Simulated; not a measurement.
# AuCu6: results and run times by method

AuCu6 has 7 atoms, and is taken here with a charge of +1 and with spin multiplicity 1. A run at the RPA@PBE/def2-TZVP level (310 basis functions) finished in 44 s, on 4 threads of an Arm Neoverse V1, building on an earlier run.

Neighbour distances: Au–Cu 2.50 to 2.63 Å, Cu–Cu 2.32 to 2.57 Å. Single points, run with an electronic-structure code. Settings: def2-TZVP (310 functions); no search from other starts; core potential; started from an earlier run. Each one ran with 4 threads of an Arm Neoverse V1.

| Method | Energy (hartree) | Correlation energy (hartree) | HOMO–LUMO gap (eV) | Wall time | Notes |
| --- | --- | --- | --- | --- | --- |
| LDA | −9962.20057 | – | 1.21 | 7.5 s |  |
| PBE-D4 | −9977.50526 | – | 1.20 | 17 s | also forces |
| r²SCAN-D4 | −9978.87821 | – | 1.35 | 30 s |  |
| PBE0-D4 | −9977.39536 | – | 2.69 | 34 s |  |
| PBE-QIDH | −9975.47641 | – | – | 53 s | 54 frozen orbitals |
| MP2 | −9971.38418 | −3.12713 | – | 38 s | 54 frozen orbitals |
| RPA@PBE | −9971.74089 | −3.82873 | – | 44 s | 54 frozen orbitals |

No ratio to PBE-D4 is drawn for the higher levels, since the runs differ in settings.

The RPA@PBE run was launched with `dft run in.yaml --threads 4 --pin off --events-out ev --progress --plain --max-ram 4787MiB`.

Times are wall-clock times, each measured once on a host shared with other jobs, which makes it rough. The program was a development build of December 2026, and later builds may differ in speed. Results belong to these settings; their convergence is not shown here.
